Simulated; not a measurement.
Timings for CHAl2F2: HF and r²SCAN

CHAl2F2 has 6 atoms, and is taken here as neutral and with spin multiplicity 2. A run at the r²SCAN-D4/def2-SVP level (83 basis functions) needed 14 s, on 1 thread of an AMD EPYC (Zen 3). Every run below took under a minute.

Neighbour distances: Al–Al 2.70 Å, Al–F 1.65 Å, Al–C 1.89 to 1.98 Å, Al–H 1.58 Å. Single points, computed with an electronic-structure code. Settings: unrestricted. Hardware for each run: 1 thread of an AMD EPYC (Zen 3).

Method     Basis                    Energy (hartree)  Wall time  Notes
r²SCAN-D4  def2-SVP (83 functions)  −722.74752        14 s       no search from other starts
HF         STO-3G (34 functions)    −711.97368        2.9 s

No ratio is drawn from the two times, since the runs differ in settings.

The r²SCAN-D4/def2-SVP run was launched with:
    dft run input.yaml --threads 1 --pin off --max-ram 2610MiB --events-out events.jsonl --progress --plain --runs-dir runs

Each time is the wall time of a single run on a host shared with other jobs, which makes it rough. The program was a development build of December 2026, and later builds may differ in speed. Unless noted, its times include a search for a lower state from other starts. Results belong to these settings; their convergence is not shown here.
